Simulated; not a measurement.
# How long does HSE06 take for AgGa47N48?

The system is a supercell of composition AgGa47N48. A relaxation of the atoms at the HSE06 level (96 atoms, 1×1×1 shifted k mesh) needed 3.4 min, on one NVIDIA GB300 GPU and 8 threads of an Arm Neoverse V2.

Starting cell: 96 atoms, edges of 9.548, 11.025 and 10.371 Å, angles of 90°, 11.37 Å³ per atom. Relaxation of the atoms, run with an electronic-structure code. Further output: populations and analysis of states. Settings: plane waves to 420 eV with PAW; a 1×1×1 shifted k mesh; spin-polarised; symmetry off. HSE06 took 3.4 min on one NVIDIA GB300 GPU and 8 threads of an Arm Neoverse V2. Result: gap 1.11 eV, net moment 2.00 μB.

Starting cell: 96 atoms, edges of 9.548, 11.025 and 10.371 Å, angles of 90°, 11.37 Å³ per atom. Its atoms' positions may differ from those above. Relaxation of the atoms, run with an electronic-structure code. Further output: populations. Settings: plane waves to 420 eV with PAW; a 1×1×1 shifted k mesh; no spin polarisation; symmetry off. PBEsol took 10 s on one NVIDIA GB200 GPU and 8 threads of an Arm Neoverse V2. Result: gap 0.21 eV.

The HSE06 run was launched with `dft run in.yaml --threads 8 --pin off --max-ram 118750MiB --runs-dir r --events-out ev --progress --plain --backend cuda --devices 0,`.

Times are wall-clock times, each measured once on a shared host, where other jobs can slow it. Other jobs may have used the GPU too. The program was a development build of December 2026, and later builds may differ in speed. With spin, its times can include a search for a lower state. Gaps lie between the cell's highest filled and lowest empty level on the k mesh. Results belong to these settings; their convergence is not shown here.
